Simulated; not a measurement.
# The cost of calculations on GaPNH2F2

GaPNH2F2 (SMILES F[P][NH][GaH][F]) has 7 atoms, and is taken here as neutral and with spin multiplicity 2. A run at the r²SCAN-D4/def2-SVP level (102 basis functions) finished in 1.4 s, on 2 threads of an AMD EPYC 9R45 (Zen 5).

Neighbour distances include: Ga–F 1.73 Å, Ga–N 1.89 Å, P–F 1.75 Å, P–N 1.67 Å. Single points, run with an electronic-structure code. Settings: unrestricted. Each run used 2 threads of an AMD EPYC 9R45 (Zen 5).

| Method | Basis | Energy (hartree) | Wall time | Notes |
| --- | --- | --- | --- | --- |
| r²SCAN-D4 | def2-SVP (102 functions) | −2521.20924 | 1.4 s | no search from other starts |
| HF | STO-3G (44 functions) | −2488.80917 | 2.2 s |  |

No ratio is drawn from the two times, since the runs differ in settings. ⟨S²⟩ of the unrestricted determinant reaches 1.76, against 0.75 for a pure spin state.

The r²SCAN-D4/def2-SVP run was launched with `dft run input.yaml --threads 2 --pin off --max-ram 4350MiB --events-out events.jsonl --progress --plain --runs-dir runs`.

Each time is the wall time of a single run on a shared host, where other jobs can slow it. The times of the program are those of a development build of December 2026. Unless noted, its times include a search for a lower state from other starts. Results belong to these settings; their convergence is not shown here.
